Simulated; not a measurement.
# How long does CCSD(T) take for K2H3?

K2H3 has 5 atoms, and is taken here with a charge of +1 and with spin multiplicity 1. A run at the CCSD(T)/def2-TZVPP level (108 basis functions) took 11 s, on 4 threads of an Intel Xeon at 2.5 GHz, building on an earlier run. Every run below took under a minute.

Neighbour distances: K–K 3.88 Å, K–H 2.44 to 2.89 Å, H–H 0.76 Å. Single points, run with an electronic-structure code. Hardware for each run: 4 threads of an Intel Xeon at 2.5 GHz.

| Method | Basis | Energy (hartree) | Correlation energy (hartree) | HOMO–LUMO gap (eV) | Wall time | Notes |
| --- | --- | --- | --- | --- | --- | --- |
| PBE-D4 | def2-TZVP (84 functions) | −1201.00247 | – | 2.82 | 2.2 s | no search from other starts; started from an earlier run |
| r²SCAN-D4 | def2-TZVP (84 functions) | −1201.37409 | – | 3.51 | 3.0 s | no search from other starts; started from an earlier run |
| PBE0-D4 | def2-TZVP (84 functions) | −1201.10298 | – | 4.37 | 2.3 s |  |
| CCSD(T) | def2-TZVPP (108 functions) | −1200.28346 | −0.41142 | – | 11 s | 10 frozen orbitals; no search from other starts; started from an earlier run |

No ratio to PBE-D4/def2-TZVP is drawn for r²SCAN-D4/def2-TZVP, PBE0-D4/def2-TZVP or CCSD(T)/def2-TZVPP, because of different settings or a start from an earlier run.

The CCSD(T)/def2-TZVPP run was launched with `dft run in.yaml --threads 4 --pin off --events-out ev --progress --plain --max-ram 3916MiB`.

Times are wall-clock times, each measured once on a shared host, where other jobs can slow it. The program was a development build of December 2026, and later builds may differ in speed. Unless noted, its times include a search for a lower state from other starts. Results belong to these settings; their convergence is not shown here.
